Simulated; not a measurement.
# Timings for C2H9Al2GaS: LDA, CCSD(T) and more

C2H9Al2GaS has 15 atoms, and is taken here as neutral and with spin multiplicity 1. A run at the CCSD(T)/def2-TZVPP level (362 basis functions) took 27 s, on one NVIDIA H100 GPU and 2 threads of an AMD EPYC 7R13 (Zen 3).

Neighbour distances include: Ga–Al 2.67 Å, Ga–C 1.96 to 2.03 Å, Al–S 2.60 Å, Al–Al 2.61 Å. Single points, computed with an electronic-structure code. Each run used one NVIDIA H100 GPU and 2 threads of an AMD EPYC 7R13 (Zen 3).

| Method | Basis | Energy (hartree) | Correlation energy (hartree) | HOMO–LUMO gap (eV) | Dipole (D) | Wall time | Notes |
| --- | --- | --- | --- | --- | --- | --- | --- |
| LDA | def2-TZVPP (362 functions) | −2882.29294 | – | 2.95 | – | 4.4 s |  |
| revPBE-D4 | def2-TZVPP (362 functions) | −2889.27009 | – | 3.16 | – | 5.5 s |  |
| B97M-V | def2-TZVPP (362 functions) | −2889.00643 | – | 3.45 | – | 8.0 s |  |
| r²SCAN-D4 | def2-TZVPP (362 functions) | −2889.44026 | – | 3.53 | 2.62 | 6.5 s | also forces |
| HSE06-D4 | def2-TZVPP (362 functions) | −2888.84046 | – | 4.18 | – | 9.0 s |  |
| PBE0-D4 | def2-TZVPP (362 functions) | −2888.86681 | – | 4.94 | – | 7.0 s |  |
| ωB97X-V | def2-TZVPP (362 functions) | −2889.23743 | – | 9.05 | – | 14 s |  |
| PBE-QIDH | def2-TZVPP (362 functions) | −2888.24435 | – | – | – | 10 s | 26 frozen orbitals |
| MP2 | aug-pcseg-2 (508 functions) | −2886.39121 | −0.78807 | – | – | 15 s | 31 frozen orbitals; also forces |
| RPA@PBE | def2-TZVPP (362 functions) | −2887.13726 | −1.62362 | – | – | 6.5 s | 26 frozen orbitals |
| CCSD(T) | def2-TZVPP (362 functions) | −2886.66211 | −1.05020 | – | – | 27 s | 26 frozen orbitals |

No ratio to LDA/def2-TZVPP is drawn for the higher levels, because of different settings or a GPU on a shared host.

The CCSD(T)/def2-TZVPP run was launched with `dft run in.yaml --threads 2 --pin off --events-out ev --progress --plain --max-ram 32768MiB --backend cuda --devices 0, --max-vram 18GiB`.

Times are wall-clock times, each measured once on a host shared with other jobs, which makes it rough. Other jobs may have used the GPU too. The program was a development build of December 2026, and later builds may differ in speed. Unless noted, its times include a search for a lower state from other starts. Results belong to these settings; their convergence is not shown here.
